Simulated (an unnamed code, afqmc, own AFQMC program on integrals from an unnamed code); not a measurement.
# SiH3O3 at 13 levels of theory: results, times and hardware

SiH3O3 has 7 atoms, and is taken here as neutral and with spin multiplicity 2. A run at the AFQMC/CISD/def2-TZVP level (148 basis functions) finished in afqmc, on one NVIDIA H100 GPU and 2 threads of an AMD EPYC 7R13 (Zen 3), building on an earlier run.

Neighbour distances: Si–O 1.64 to 1.68 Å, Si–H 1.48 Å, O–H 0.96 Å. Single points, computed with the unnamed code. Settings: def2-SVP (75 functions); unrestricted. Each one ran with 1 thread of an Arm Neoverse V1.

| Method | Energy (hartree) | Correlation energy (hartree) | Wall time | Notes |
| --- | --- | --- | --- | --- |
| PBE | −516.35035 | – | 6.0 s |  |
| SVWN5 | −513.96127 | – | 3.3 s |  |
| r²SCAN | −516.60861 | – | 18 s |  |
| HF | −515.07887 | – | 3.0 s |  |
| B3LYP | −516.76037 | – | 7.8 s |  |
| PBE0-D4 | −516.38449 | – | 7.8 s |  |
| ωB97M-V | −516.65563 | – | 33 s |  |
| B2PLYP | −516.42341 | – | 8.4 s | 8 frozen orbitals |
| MP2 | −515.68243 | −0.60355 | 2.8 s | 8 frozen orbitals |
| RPA@PBE | −515.98227 | −0.96007 | 11 s | 8 frozen orbitals |
| CCSD(T) | −515.72543 | −0.64656 | 22 s | 8 frozen orbitals |

No ratio to PBE is drawn for the higher levels, because of different settings or searches for a lower state. MP2 gives 93 % of the correlation energy of CCSD(T).

Another geometry was used too. Neighbour distances: Si–O 1.64 to 1.68 Å, Si–H 1.49 Å, O–H 0.96 Å. Single point, computed with afqmc (an in-house AFQMC program). Settings: def2-TZVP (148 functions); unrestricted; 25 correlated electrons; integrals made beforehand. AFQMC/CISD (phaseless, with the CISD trial state; statistical error 0.49 millihartree) result: energy −516.31177 hartree.

Neighbour distances at the start: Si–O 1.59 to 1.62 Å, Si–H 1.47 Å, O–H 0.96 to 1.03 Å. Geometry optimisation, computed with the unnamed code. Settings: def2-SVP (75 functions); unrestricted. PBE0 took 37 s on one NVIDIA H100 GPU and 1 thread of an AMD EPYC 7R13 (Zen 3). Result: energy −516.38096 hartree, dipole 1.90 D.

The AFQMC/CISD/def2-TZVP run was launched with `afqmc ham --method phaseless --trial cisd --walkers 400 --populations 10 --least-time 60 --time-step 0.005 --steps-per-block 50 --equilibration-blocks 28 --max-blocks 4000 --target-error 0.0003 --factor-cut 1e-05 --start spin_pure --seed 873 --release-times 0.21,0.42,0.63,0.9 --release-step 0.03 --release-every 5 --taylor-order 6`.

Each time is the wall time of a single run on a shared host, where other jobs can slow it. Other jobs may have used the GPU too. The unnamed code was a development build of December 2026, and later builds may differ in speed. Unless noted, its times include a search for a lower state from other starts. The results hold for the settings shown, and need not be converged.
